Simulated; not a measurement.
# The cost of calculations on LiSiH3

LiSiH3 has 5 atoms, and is taken here as neutral and with spin multiplicity 1. A run at the CCSD(T)/def2-QZVPP level (195 basis functions) took 16 s, on 1 thread of an Arm Neoverse V2.

Neighbour distances: Li–Si 2.46 Å, Si–H 1.50 Å. Single points, run with an electronic-structure code. Settings: def2-QZVPP (195 functions). Each run used 1 thread of an Arm Neoverse V2.

| Method | Energy (hartree) | Correlation energy (hartree) | HOMO–LUMO gap (eV) | Wall time | Notes |
| --- | --- | --- | --- | --- | --- |
| BLYP | −298.79853 | – | – | 3.0 s |  |
| PBE | −298.62690 | – | 2.62 | 2.9 s |  |
| B97M-V | −298.76277 | – | – | 11 s |  |
| r²SCAN | −298.77228 | – | – | 4.5 s |  |
| HF | −298.12076 | – | – | 2.6 s | unrestricted |
| B3LYP | −298.84360 | – | – | 3.7 s |  |
| PBE0 | −298.66190 | – | 4.05 | 3.1 s |  |
| ωB97M-V | −298.76419 | – | 6.67 | 11 s |  |
| B2PLYP | −298.66865 | – | – | 7.0 s | 6 frozen orbitals |
| CCSD(T) | −298.31300 | −0.19223 | – | 16 s | 6 frozen orbitals |

On like hardware and at like settings, ωB97M-V took about 3.8 times as long as PBE, B2PLYP about 2.4 times and CCSD(T) about 5.5 times.

The CCSD(T) run was launched with `dft run in.yaml --threads 1 --pin off --events-out ev --progress --plain --max-ram 2393MiB`.

Times are wall-clock times, each measured once on a host shared with other jobs, which makes it rough. The program was a development build of December 2026, and later builds may differ in speed. Unless noted, its times include a search for a lower state from other starts. The results hold for the settings shown, and need not be converged.
